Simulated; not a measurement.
# Timings for CH6FNOSi: BLYP, CCSD(T) and more

CH6FNOSi (SMILES N[SiH](F)CO) has 11 atoms, and is taken here as neutral and with spin multiplicity 1. A run at the CCSD(T)/def2-TZVPP level (250 basis functions) needed 55 s, on 4 threads of an AMD EPYC 9R45 (Zen 5). Every run below took under a minute.

Neighbour distances include: Si–F 1.61 Å, Si–N 1.69 Å, Si–C 1.88 Å, C–O 1.42 Å. Single points, computed with an electronic-structure code. Each one ran with 4 threads of an AMD EPYC 9R45 (Zen 5).

| Method | Basis | Energy (hartree) | Correlation energy (hartree) | HOMO–LUMO gap (eV) | Dipole (D) | Wall time | Notes |
| --- | --- | --- | --- | --- | --- | --- | --- |
| BLYP-D4 | def2-TZVPP (250 functions) | −561.20427 | – | 5.80 | – | 0.95 s |  |
| revPBE-D4 | def2-TZVPP (250 functions) | −561.12056 | – | 5.94 | – | 0.95 s |  |
| B97M-V | def2-TZVPP (250 functions) | −561.10954 | – | 6.56 | – | 3.4 s |  |
| r²SCAN-D4 | def2-TZVPP (250 functions) | −561.09635 | – | 6.82 | 1.99 | 2.1 s | also forces |
| HSE06-D4 | def2-TZVPP (250 functions) | −560.82925 | – | 7.53 | – | 1.4 s |  |
| PBE0-D4 | def2-TZVPP (250 functions) | −560.84900 | – | 8.31 | – | 1.3 s |  |
| ωB97X-V | def2-TZVPP (250 functions) | −561.12092 | – | 12.81 | – | 3.2 s |  |
| B2PLYP | def2-TZVPP (250 functions) | −560.95432 | – | – | – | 2.6 s | 9 frozen orbitals |
| MP2 | def2-QZVPP (478 functions) | −560.37811 | −1.07903 | – | – | 9.5 s | 9 frozen orbitals |
| RPA@PBE | def2-TZVPP (250 functions) | −560.79918 | −1.58227 | – | – | 2.2 s | 9 frozen orbitals |
| CCSD(T) | def2-TZVPP (250 functions) | −560.34120 | −1.06480 | – | – | 55 s | 9 frozen orbitals |

At the same numerical settings on the same kind of machine, B2PLYP/def2-TZVPP took about 0.76 times as long as B97M-V/def2-TZVPP, RPA@PBE/def2-TZVPP about 0.65 times and CCSD(T)/def2-TZVPP about 16 times. A ratio under one can come from fewer iterations or a quieter host. No ratio to B97M-V/def2-TZVPP is drawn for MP2/def2-QZVPP, since the runs differ in settings.

The CCSD(T)/def2-TZVPP run was launched with `dft run in.yaml --threads 4 --pin off --events-out ev --progress --plain --max-ram 10444MiB`.

Each time is the wall time of a single run on a shared host, where other jobs can slow it. The program was a development build of December 2026, and later builds may differ in speed. Unless noted, its times include a search for a lower state from other starts. Results belong to these settings; their convergence is not shown here.
